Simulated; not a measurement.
# Li4S2 at 3 levels of theory: results, times and hardware

Li4S2 has 6 atoms, and is taken here as neutral and with spin multiplicity 3, which need not be its ground state. A run at the PBE0-D4/def2-TZVP level (130 basis functions) needed 5.5 s, on 4 threads of an Arm Neoverse V1. Every run below took under a minute.

Neighbour distances: Li–S 2.11 to 2.35 Å, Li–Li 2.54 to 2.55 Å. Single points, computed with an electronic-structure code. Settings: def2-TZVP (130 functions); unrestricted; no search from other starts. Hardware for each run: 4 threads of an Arm Neoverse V1.

| Method | Energy (hartree) | Wall time | Notes |
| --- | --- | --- | --- |
| PBE-D4 | −826.19322 | 3.2 s | started from an earlier run |
| r²SCAN-D4 | −826.54952 | 14 s | started from an earlier run |
| PBE0-D4 | −826.26729 | 5.5 s |  |

No ratio to PBE-D4 is drawn for r²SCAN-D4 or PBE0-D4, because of different settings or a start from an earlier run.

The PBE0-D4 run was launched with `dft run in.yaml --threads 4 --pin off --events-out ev --progress --plain --max-ram 3916MiB`.

Each time is the wall time of a single run on a host shared with other jobs, which makes it rough. The program was a development build of December 2026, and later builds may differ in speed. The results hold for the settings shown, and need not be converged.
